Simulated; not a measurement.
# Timings for Mg2HF: PBE, CCSD(T) and more

Mg2HF has 4 atoms, and is taken here as neutral and with spin multiplicity 1. A run at the CCSD(T)/def2-TZVPP level (109 basis functions) took 6.0 s, on 2 threads of an Arm Neoverse V1. Every run below took under ten seconds.

Neighbour distances: Mg–Mg 2.92 Å, Mg–F 1.86 to 1.99 Å, Mg–H 1.70 Å. Single points, computed with an electronic-structure code. Settings: def2-TZVPP (109 functions). Hardware for each run: 2 threads of an Arm Neoverse V1.

| Method | Energy (hartree) | Correlation energy (hartree) | HOMO–LUMO gap (eV) | Wall time | Notes |
| --- | --- | --- | --- | --- | --- |
| PBE-D4 | −500.35750 | – | – | 0.85 s |  |
| r²SCAN-D4 | −500.60159 | – | – | 2.2 s |  |
| B3LYP-D4 | −500.75100 | – | – | 1.2 s |  |
| PBE0-D4 | −500.39091 | – | 3.23 | 1.1 s |  |
| ωB97M-V | −500.65015 | – | – | 5.0 s |  |
| CCSD(T) | −500.03089 | −0.69502 | – | 6.0 s | 3 frozen orbitals |

At the same numerical settings on the same kind of machine, ωB97M-V took about 2.3 times as long as r²SCAN-D4, and CCSD(T) about 2.8 times.

The CCSD(T) run was launched with `dft run in.yaml --threads 2 --pin off --events-out ev --progress --plain --max-ram 4352MiB`.

Times are wall-clock times, each measured once on a host shared with other jobs, which makes it rough. The program was a development build of December 2026, and later builds may differ in speed. Unless noted, its times include a search for a lower state from other starts. Results belong to these settings; their convergence is not shown here.
